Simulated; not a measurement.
# SiSbNH2F at 2 levels of theory: results, times and hardware

SiSbNH2F (SMILES F[SiH+][NH+]=[Sb-]) has 6 atoms, and is taken here with a charge of +1 and with spin multiplicity 1. A run at the r²SCAN-D4/def2-SVP level (82 basis functions) took 1.7 s, on 2 threads of an Arm Neoverse V2. Every run below took under ten seconds.

Neighbour distances include: Sb–N 2.27 Å, Si–F 1.57 Å, Si–N 1.65 Å, Si–H 1.43 Å. Single points, computed with an electronic-structure code. Each run used 2 threads of an Arm Neoverse V2.

| Method | Basis | Energy (hartree) | Wall time | Notes |
| --- | --- | --- | --- | --- |
| r²SCAN-D4 | def2-SVP (82 functions) | −685.03632 | 1.7 s | no search from other starts; core potential |
| HF | STO-3G (48 functions) | −6689.69144 | 0.62 s |  |

No ratio is drawn from the two times, since the runs differ in settings.

The r²SCAN-D4/def2-SVP run was launched with `dft run input.yaml --threads 2 --pin off --max-ram 4350MiB --events-out events.jsonl --progress --plain --runs-dir runs`.

Each time is the wall time of a single run on a host shared with other jobs, which makes it rough. The times of the program are those of a development build of December 2026. Unless noted, its times include a search for a lower state from other starts. The results hold for the settings shown, and need not be converged.
